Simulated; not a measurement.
# What PBE and r²SCAN cost for BaSnS3

The system is a crystal of composition BaSnS3. A run at the r²SCAN level (20 atoms, 4×7×2 k mesh) needed 4.2 min, on 1 thread of an Arm Neoverse V1.

Cell: 20 atoms, space group Pnma, edges of 8.608, 3.960 and 14.698 Å, angles of 90°, 25.05 Å³ per atom. Single points with forces, stress, populations and field gradients, run with an electronic-structure code. Settings: a 4×7×2 k mesh; no spin polarisation. Each one ran with 1 thread of an Arm Neoverse V1.

| Method | Basis | Gap (eV) | Pressure (GPa) | Largest force (eV/Å) | Wall time |
| --- | --- | --- | --- | --- | --- |
| PBE | PAW, 420 eV | 0.94 | 1.0 | 0.259 | 2.2 min |
| r²SCAN | PAW, 500 eV | 1.21 | −0.3 | 0.050 | 4.2 min |

No ratio is drawn from the two times, since the runs differ in settings.

The r²SCAN run was launched with `dft run input.yaml --threads 1 --pin off --max-ram 2560MiB --backend cpu --events-out ev --progress --plain --runs-dir out`.

Each time is the wall time of a single run on a shared host, where other jobs can slow it. The times of the program are those of a development build of December 2026. Gaps are read on the k mesh, which can miss the band edges. Results belong to these settings; their convergence is not shown here.
